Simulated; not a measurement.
# C39H23F3O: results and run times by method

C39H23F3O has 66 atoms, and is taken here with a charge of +1 and with spin multiplicity 2. A run at the PBE0-D3(BJ)-ATM/cc-pVDZ level (717 basis functions) took 28 s, on one NVIDIA H100 GPU and 2 threads of an AMD EPYC 7R13 (Zen 3). Every run below took under a minute.

Neighbour distances: C–F 1.32 to 1.35 Å, C–O 1.36 to 1.42 Å, C–C 1.23 to 1.48 Å, C–H 1.10 to 1.11 Å. Single points, computed with an electronic-structure code. Settings: unrestricted; density fitting. Each run used one NVIDIA H100 GPU and 2 threads of an AMD EPYC 7R13 (Zen 3).
- PBE-D4 (def2-SVP, 717 functions; no search from other starts; started from an earlier run): 10 s; energy −1870.84626 hartree
- PBE0-D3(BJ)-ATM (cc-pVDZ, 717 functions; also forces): 28 s; energy −1872.40098 hartree

No ratio is drawn from the two times, since the runs differ in settings.

The PBE0-D3(BJ)-ATM/cc-pVDZ run was launched with `dft run in.yaml --threads 2 --pin off --events-out ev --progress --plain --max-ram 32768MiB --backend cuda --devices 0, --max-vram 18GiB`.

Times are wall-clock times, each measured once on a host shared with other jobs, which makes it rough. Other jobs may have used the GPU too. The times of the program are those of a development build of December 2026. Unless noted, its times include a search for a lower state from other starts. The results hold for the settings shown, and need not be converged.
